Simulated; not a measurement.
# What PBE and CCSD(T) cost for C2H9BOSi

C2H9BOSi (SMILES BC(O)[SiH2]C) has 14 atoms, and is taken here as neutral and with spin multiplicity 1. A run at the CCSD(T)/def2-TZVPP level (292 basis functions) took 5.1 min, on 4 threads of an Arm Neoverse V1. Every run below took under ten minutes.

Neighbour distances include: Si–C 1.87 to 1.94 Å, C–O 1.42 Å, B–C 1.52 Å, Si–H 1.49 Å. Single points, run with an electronic-structure code. Each one ran with 4 threads of an Arm Neoverse V1.

| Method | Basis | Energy (hartree) | Correlation energy (hartree) | HOMO–LUMO gap (eV) | Dipole (D) | Wall time | Notes |
| --- | --- | --- | --- | --- | --- | --- | --- |
| PBE-D4 | def2-TZVPP (292 functions) | −470.86560 | – | 3.99 | 1.81 | 3.3 s | also forces |
| r²SCAN-D4 | def2-TZVPP (292 functions) | −471.11991 | – | 4.56 | 1.77 | 6.5 s | also forces |
| B3LYP-D4 | def2-TZVPP (292 functions) | −471.30384 | – | 5.84 | 1.76 | 7.0 s | also forces |
| PBE0-D4 | def2-TZVPP (292 functions) | −470.91793 | – | 6.27 | – | 3.9 s |  |
| ωB97X-V | def2-TZVPP (292 functions) | −471.15365 | – | 10.75 | – | 11 s |  |
| B2PLYP | def2-TZVPP (292 functions) | −470.97251 | – | – | – | 7.5 s | 9 frozen orbitals |
| MP2 | def2-QZVPP (568 functions) | −470.41219 | −0.88126 | – | – | 39 s | 9 frozen orbitals |
| CCSD(T) | def2-TZVPP (292 functions) | −470.42662 | −0.91338 | – | – | 5.1 min | 9 frozen orbitals |

At the same numerical settings on the same kind of machine, r²SCAN-D4/def2-TZVPP took about 2.0 times as long as PBE-D4/def2-TZVPP, and B3LYP-D4/def2-TZVPP about 2.1 times. No ratio to PBE-D4/def2-TZVPP is drawn for the other higher levels, since the runs differ in settings.

The CCSD(T)/def2-TZVPP run was launched with `dft run in.yaml --threads 4 --pin off --events-out ev --progress --plain --max-ram 10444MiB`.

Times are wall-clock times, each measured once on a shared host, where other jobs can slow it. The program was a development build of December 2026, and later builds may differ in speed. Unless noted, its times include a search for a lower state from other starts. The results hold for the settings shown, and need not be converged.
